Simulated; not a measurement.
# Timings for Ta2Pb: PBEsol and r²SCAN

The system is a crystal of composition Ta2Pb. A relaxation of cell and atoms at the r²SCAN level (3 atoms, 6×6×4 k mesh) needed 1.7 min, on 1 thread of an Intel Xeon at 2.5 GHz (Skylake/Cascade Lake). Every run below took under five minutes.

Starting cell: 3 atoms, space group P-3m1, edges of 3.460, 3.460 and 5.498 Å, angles of 90°, 90° and 120°, 19.00 Å³ per atom. Relaxation of cell and atoms, computed with an electronic-structure code. Settings: plane waves to 500 eV with PAW; a 6×6×4 k mesh; no spin polarisation. r²SCAN took 1.7 min on 1 thread of an Intel Xeon at 2.5 GHz (Skylake/Cascade Lake). Result: relaxed volume 21.25 Å³/atom, no gap.

Starting cell: 3 atoms, space group P-3m1, edges of 3.444, 3.444 and 5.475 Å, angles of 90°, 90° and 120°, 18.74 Å³ per atom. Relaxation of cell and atoms, run with an electronic-structure code. Settings: plane waves to 420 eV with PAW; a 6×6×4 k mesh; no spin polarisation. PBEsol took 12 s on 1 thread of an Intel Xeon 6975P-C (Granite Rapids). Result: relaxed volume 20.77 Å³/atom, no gap.

The r²SCAN run was launched with `dft run input.yaml --threads 1 --pin off --max-ram 2560MiB --backend cpu --events-out ev --progress --plain --runs-dir out`.

Times are wall-clock times, each measured once on a host shared with other jobs, which makes it rough. The times of the program are those of a development build of December 2026. Results belong to these settings; their convergence is not shown here.
